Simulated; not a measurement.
# Li4SO at 2 levels of theory: results, times and hardware

The system is a periodic cell of composition Li4SO. A run at the HSE06 level (96 atoms, 1×1×1 k mesh) finished in 3.3 min, on 7 threads of an Arm Neoverse V2. Every run below took under five minutes.

Cell: 96 atoms, space group P1, edges of 10.455 Å, angles of 90°, 11.90 Å³ per atom. Single point with forces, populations and analysis of states, run with an electronic-structure code. Settings: plane waves to 420 eV with PAW; a 1×1×1 k mesh; no spin polarisation. HSE06 took 3.3 min on 7 threads of an Arm Neoverse V2. Result: gap 4.15 eV, largest force 0.090 eV/Å.

Starting cell: 96 atoms, space group P1, edges of 10.237 Å, angles of 90°, 11.17 Å³ per atom. Relaxation of the atoms and part of the cell, run with an electronic-structure code. Further output: populations. Settings: plane waves to 420 eV with PAW; a 1×1×1 shifted k mesh; no spin polarisation; symmetry off. PBEsol took 4.1 min on 7 threads of an Arm Neoverse V2. Result: relaxed volume 11.90 Å³/atom, gap 3.51 eV.

The HSE06 run was launched with `dft run in.yaml --threads 7 --pin off --max-ram 13300MiB --runs-dir r --events-out ev --progress --plain`.

Each time is the wall time of a single run on a shared host, where other jobs can slow it. The times of the program are those of a development build of December 2026. Gaps are read on the k mesh, which can miss the band edges. The results hold for the settings shown, and need not be converged.
